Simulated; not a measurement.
# B2SiHOCl at 2 levels of theory: results, times and hardware

B2SiHOCl has 6 atoms, and is taken here as neutral and with spin multiplicity 1. A run at the r²SCAN-D4/def2-SVP level (83 basis functions) took 2.9 s, on 1 thread of an Arm Neoverse V2. Every run below took under ten seconds.

Neighbour distances: B–Si 1.82 Å, B–O 1.21 Å, B–B 1.57 Å, Cl–H 1.32 Å. No bond of normal length joins B2SiO and HCl, which come within 1.57 Å. Single points, run with an electronic-structure code. Each run used 1 thread of an Arm Neoverse V2.

| Method | Basis | Energy (hartree) | Wall time | Notes |
| --- | --- | --- | --- | --- |
| r²SCAN-D4 | def2-SVP (83 functions) | −874.64015 | 2.9 s | no search from other starts |
| HF | STO-3G (34 functions) | −863.18783 | 0.82 s |  |

No ratio is drawn from the two times, since the runs differ in settings.

The r²SCAN-D4/def2-SVP run was launched with `dft run input.yaml --threads 1 --pin off --max-ram 2610MiB --events-out events.jsonl --progress --plain --runs-dir runs`.

Each time is the wall time of a single run on a host shared with other jobs, which makes it rough. The times of the program are those of a development build of December 2026. Unless noted, its times include a search for a lower state from other starts. The results hold for the settings shown, and need not be converged.
